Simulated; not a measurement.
# How long does r²SCAN take for CHFINaSi?

CHFINaSi (SMILES FC=[Si]([Na])I) has 6 atoms, and is taken here as neutral and with spin multiplicity 1. A run at the r²SCAN-D4/def2-SVP level (92 basis functions) needed 4.2 s, on 1 thread of an Arm Neoverse V1.

Neighbour distances include: Si–I 2.55 Å, Na–Si 2.73 Å, Si–C 1.77 Å, C–F 1.37 Å. Single points, run with an electronic-structure code. Hardware for each run: 1 thread of an Arm Neoverse V1.
- r²SCAN-D4 (def2-SVP, 92 functions; no search from other starts; core potential): 4.2 s; energy −887.76698 hartree
- HF (STO-3G, 56 functions): 0.74 s; energy −7432.13217 hartree

No ratio is drawn from the two times, since the runs differ in settings.

The r²SCAN-D4/def2-SVP run was launched with `dft run input.yaml --threads 1 --pin off --max-ram 2610MiB --events-out events.jsonl --progress --plain --runs-dir runs`.

Times are wall-clock times, each measured once on a shared host, where other jobs can slow it. The program was a development build of December 2026, and later builds may differ in speed. Unless noted, its times include a search for a lower state from other starts. Results belong to these settings; their convergence is not shown here.
